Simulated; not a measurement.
# Timings for B4H: PBE, CCSD(T) and more

B4H has 5 atoms, and is taken here with a charge of +1 and with spin multiplicity 5, which need not be its ground state. A run at the CCSD(T)/def2-TZVPP level (138 basis functions) finished in 13 s, on 4 threads of an Arm Neoverse V1, building on an earlier run. Every run below took under a minute.

Neighbour distances: B–B 1.60 to 1.87 Å, B–H 1.17 Å. Single points, computed with an electronic-structure code. Settings: unrestricted; no search from other starts; started from an earlier run. Each one ran with 4 threads of an Arm Neoverse V1.

| Method | Basis | Energy (hartree) | Correlation energy (hartree) | Wall time | Notes |
| --- | --- | --- | --- | --- | --- |
| PBE-D4 | def2-TZVP (130 functions) | −99.23342 | – | 1.1 s |  |
| B97M-V | def2-TZVP (130 functions) | −99.45427 | – | 3.6 s |  |
| r²SCAN-D4 | def2-TZVP (130 functions) | −99.33752 | – | 3.5 s |  |
| PBE0-D4 | def2-TZVP (130 functions) | −99.25352 | – | 1.1 s |  |
| r²SCANh-D4 | def2-TZVP (130 functions) | −99.33430 | – | 4.0 s |  |
| ωB97X-V | def2-TZVP (130 functions) | −99.35582 | – | 3.0 s |  |
| MP2 | def2-TZVP (130 functions) | −99.05536 | −0.26741 | 0.87 s | 4 frozen orbitals |
| RPA@PBE | def2-TZVP (130 functions) | −99.29674 | −0.53970 | 2.1 s | 4 frozen orbitals |
| CCSD(T) | def2-TZVPP (138 functions) | −99.11187 | −0.32372 | 13 s | 4 frozen orbitals |

No ratio to PBE-D4/def2-TZVP is drawn for the higher levels, because of different settings or a start from an earlier run.

The CCSD(T)/def2-TZVPP run was launched with `dft run in.yaml --threads 4 --pin off --events-out ev --progress --plain --max-ram 3916MiB`.

Each time is the wall time of a single run on a shared host, where other jobs can slow it. The program was a development build of December 2026, and later builds may differ in speed. The results hold for the settings shown, and need not be converged.
